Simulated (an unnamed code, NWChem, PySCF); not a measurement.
What BLYP cost for C2H7N

C2H7N (SMILES C[NH+]C) has 10 atoms, and is taken here with a charge of +1 and with spin multiplicity 2.

Neighbour distances: C–N 1.42 Å, N–H 1.03 Å, C–H 1.10 to 1.11 Å. Single points, computed with PySCF 2.14.0 (with in-house routines). Settings: def2-TZVP (135 functions); unrestricted; density fitting. Hardware for each run: 1 thread of an Arm Neoverse V1.

Method         Energy (hartree)  Wall time
BLYP-D3(BJ)    −134.85879        7.5 s
OPBE           −134.86249        7.5 s
r²SCAN-D3(BJ)  −134.83320        20 s
HSE06          −134.76106        9.4 s
LC-ωPBE        −134.83059        8.5 s
PBE0-D3(BJ)    −134.75365        4.7 s

With matching settings and hardware, PBE0-D3(BJ) took about 0.63 times as long as BLYP-D3(BJ). A ratio under one can come from fewer iterations or a quieter host. No ratio to BLYP-D3(BJ) is drawn for r²SCAN-D3(BJ), since the runs differ in settings.

Another geometry was used too. Neighbour distances: C–N 1.44 Å, N–H 1.01 Å, C–H 1.09 to 1.10 Å. Single point, run with the unnamed code. Settings: def2-SVP (77 functions); unrestricted; CCSD(T) (3 frozen orbitals). Result: energy −134.35177 hartree, correlation energy −0.48758 hartree.

Another geometry was used too. Neighbour distances: C–N 1.40 Å, N–H 1.02 Å, C–H 1.09 to 1.10 Å. Single points with forces, run with NWChem 7.3.0. Settings: unrestricted. Hardware for each run: 1 thread of an Intel Xeon Platinum 8259CL (Cascade Lake).

Method  Basis                  Energy (hartree)  Notes
TPSS    3-21G (41 functions)   −134.15605
HF      3-21G (41 functions)   −133.24113
B3LYP   6-31G* (59 functions)  −134.86663        Cartesian functions

No ratio to TPSS/3-21G is drawn for B3LYP/6-31G*, since the runs differ in settings.

The CCSD(T)/def2-SVP run was launched with:
    dft run molecule.yaml --threads 1 --pin off --max-ram 3480MiB --events-out events.jsonl --progress --plain --runs-dir runs

Times are wall-clock times, each measured once on a shared host, where other jobs can slow it. The unnamed code was a development build of December 2026. Results belong to these settings; their convergence is not shown here.
